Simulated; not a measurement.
How long does CCSD(T) take for C8H10?

C8H10 has 18 atoms, and is taken here with a charge of +1 and with spin multiplicity 2. A run at the CCSD(T)/def2-TZVPP level (388 basis functions) took 3.3 min, on one NVIDIA H100 GPU and 2 threads of an AMD EPYC 7R13 (Zen 3).

Neighbour distances: C–C 1.39 to 1.50 Å, C–H 1.08 to 1.09 Å. Single points, run with an electronic-structure code. Settings: unrestricted. Each one ran with one NVIDIA H100 GPU and 2 threads of an AMD EPYC 7R13 (Zen 3).

Method     Basis                       Energy (hartree)  Correlation energy (hartree)  Wall time  Notes
PBE-D4     def2-TZVPP (388 functions)  −310.27450        –                             8.0 s
r²SCAN-D4  def2-TZVPP (388 functions)  −310.49894        –                             12 s
B3LYP-D4   def2-TZVPP (388 functions)  −310.71561        –                             9.5 s
PBE0-D4    def2-TZVPP (388 functions)  −310.31236        –                             7.0 s
ωB97M-V    def2-TZVPP (388 functions)  −310.52992        –                             17 s
B2PLYP     def2-TZVPP (388 functions)  −310.39032        –                             14 s       8 frozen orbitals
MP2        def2-QZVPP (756 functions)  −309.94193        −1.30789                      17 s       8 frozen orbitals
CCSD(T)    def2-TZVPP (388 functions)  −309.97597        −1.35523                      3.3 min    8 frozen orbitals

No ratio to PBE-D4/def2-TZVPP is drawn for the higher levels, because of different settings or searches for a lower state.

The CCSD(T)/def2-TZVPP run was launched with:
    dft run in.yaml --threads 2 --pin off --events-out ev --progress --plain --max-ram 32768MiB --backend cuda --devices 0, --max-vram 18GiB

Each time is the wall time of a single run on a host shared with other jobs, which makes it rough. Other jobs may have used the GPU too. The times of the program are those of a development build of December 2026. Unless noted, its times include a search for a lower state from other starts. Results belong to these settings; their convergence is not shown here.
